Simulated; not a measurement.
# What PBE and HSE06 cost for MgAl16N16

The system is a supercell of composition MgAl16N16 with a charge of +1 per cell. A run at the HSE06 level (33 atoms, 1×1×1 shifted k mesh) took 50 s, on 8 threads of an AMD EPYC (Zen 3), building on an earlier run.

Cell: 33 atoms, edges of 6.260, 6.260 and 10.035 Å, angles of 90°, 90° and 120°, 10.32 Å³ per atom. Single points with forces, computed with an electronic-structure code. Settings: a 1×1×1 shifted k mesh; spin-polarised; total moment held. Hardware for each run: 8 threads of an AMD EPYC (Zen 3).
- PBE (plane waves to 550 eV with PAW (an earlier set)): 8.1 s; gap 1.13 eV, largest force 0.011 eV/Å, net moment 1.00 μB
- r²SCAN (plane waves to 500 eV with PAW (an earlier set)): 12 s; gap 1.71 eV, largest force 0.158 eV/Å, net moment 1.00 μB
- HSE06 (plane waves to 420 eV with PAW (an earlier set); started from an earlier run; also populations, field gradients and analysis of states): 50 s; gap 2.16 eV, largest force 0.145 eV/Å, net moment 1.00 μB

No ratio to PBE is drawn for r²SCAN or HSE06, since the runs differ in settings.

The HSE06 run was launched with `dft run input.yaml --threads 8 --pin off --max-ram 19783MiB --backend cpu --events-out ev --progress --plain --runs-dir out`.

Times are wall-clock times, each measured once on a host shared with other jobs, which makes it rough. The times of the program are those of a development build of December 2026. With spin, its times can include a search for a lower state. Gaps lie between the cell's highest filled and lowest empty level on the k mesh. The 1×1×1 mesh is coarse, and a denser one would cost more. Results belong to these settings; their convergence is not shown here.
